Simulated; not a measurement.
# CH4O: results and run times by method

CH4O has 6 atoms, and is taken here as neutral and with spin multiplicity 3, which need not be its ground state. A run at the CCSDT(Q)/cc-pVDZ level (48 basis functions) took 68 s, on 1 thread of an Arm Neoverse V2. Every run below took under five minutes.

Neighbour distances: C–H 1.01 to 1.09 Å. No bond of normal length joins CH4 and O, which come within 1.67 Å. The geometry need not be a minimum. Single points, computed with an electronic-structure code. Each run used 1 thread of an Arm Neoverse V2.

| Method | Basis | Energy (hartree) | Correlation energy (hartree) | Wall time | Notes |
| --- | --- | --- | --- | --- | --- |
| PBE | cc-pVDZ (48 functions) | −115.41781 | – | 8.5 s | unrestricted |
| r²SCAN | cc-pVDZ (48 functions) | −115.50509 | – | 8.5 s | unrestricted |
| HF | cc-pVDZ (48 functions) | −114.96964 | – | 0.75 s | unrestricted |
| B3LYP | cc-pVDZ (48 functions) | −115.57435 | – | 15 s | unrestricted |
| PBE0 | cc-pVDZ (48 functions) | −115.43952 | – | 9.0 s | unrestricted |
| ωB97M-V | cc-pVDZ (48 functions) | −115.50843 | – | 51 s | unrestricted |
| B2PLYP | cc-pVDZ (48 functions) | −115.45714 | – | 17 s | 2 frozen orbitals; unrestricted |
| MP2 | def2-mTZVP (55 functions) | −115.25949 | −0.26042 | 2.3 s | 2 frozen orbitals; unrestricted; also forces |
| RPA@PBE | cc-pVDZ (48 functions) | −115.44297 | −0.49545 | 20 s | 2 frozen orbitals; unrestricted |
| MRCISD+Q(4,4) | cc-pVDZ (48 functions) | −115.27891 | – | 3.1 s | frozen core; restricted open-shell |
| CCSD(T) | cc-pVDZ (48 functions) | −115.27998 | −0.31034 | 5.5 s | 2 frozen orbitals; unrestricted |
| CCSDT(Q) | cc-pVDZ (48 functions) | −115.28077 | −0.31113 | 68 s | 2 frozen orbitals; unrestricted |

No ratio to PBE/cc-pVDZ is drawn for the higher levels, because of different settings or searches for a lower state. CCSDT(Q)/cc-pVDZ lies 0.79 millihartree below CCSD(T)/cc-pVDZ.

The CCSDT(Q)/cc-pVDZ run was launched with `dft run in.yaml --threads 1 --pin off --events-out ev --progress --plain --max-ram 2393MiB`.

Each time is the wall time of a single run on a host shared with other jobs, which makes it rough. The program was a development build of December 2026, and later builds may differ in speed. Unless noted, its times include a search for a lower state from other starts. The results hold for the settings shown, and need not be converged.
